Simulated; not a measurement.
# What PBE and CCSD(T) cost for CH7N2Si

CH7N2Si (SMILES C[Si](N)N) has 11 atoms, and is taken here as neutral and with spin multiplicity 4, which need not be its ground state. A run at the CCSD(T)/cc-pVDZ level (95 basis functions) finished in 2.8 min, on 1 thread of an Arm Neoverse V1. Every run below took under five minutes.

Neighbour distances: Si–N 1.72 to 1.73 Å, Si–C 1.88 Å, N–H 1.00 to 1.01 Å, C–H 1.09 to 1.10 Å. Single points, computed with an electronic-structure code. Settings: unrestricted. Each run used 1 thread of an Arm Neoverse V1.

| Method | Basis | Energy (hartree) | Correlation energy (hartree) | Wall time | Notes |
| --- | --- | --- | --- | --- | --- |
| BLYP | cc-pVDZ (95 functions) | −441.01223 | – | 26 s |  |
| PBE | cc-pVDZ (95 functions) | −440.74430 | – | 29 s |  |
| HF | cc-pVDZ (95 functions) | −439.57120 | – | 13 s |  |
| B3LYP | 6-31G* (78 functions) | −441.07656 | – | 39 s |  |
| MP2 | cc-pVDZ (95 functions) | −440.11395 | −0.54275 | 13 s | 8 frozen orbitals |
| CCSD(T) | cc-pVDZ (95 functions) | −440.18431 | −0.61311 | 2.8 min | 8 frozen orbitals |

No ratio to PBE/cc-pVDZ is drawn for B3LYP/6-31G*, MP2/cc-pVDZ or CCSD(T)/cc-pVDZ, because of different settings or searches for a lower state. MP2/cc-pVDZ gives 89 % of the correlation energy of CCSD(T)/cc-pVDZ.

The CCSD(T)/cc-pVDZ run was launched with `dft run job.yaml --threads 1 --pin off --max-ram 2610MiB --events-out events.jsonl --progress --plain --runs-dir runs`.

Each time is the wall time of a single run on a host shared with other jobs, which makes it rough. The times of the program are those of a development build of December 2026. Unless noted, its times include a search for a lower state from other starts. Results belong to these settings; their convergence is not shown here.
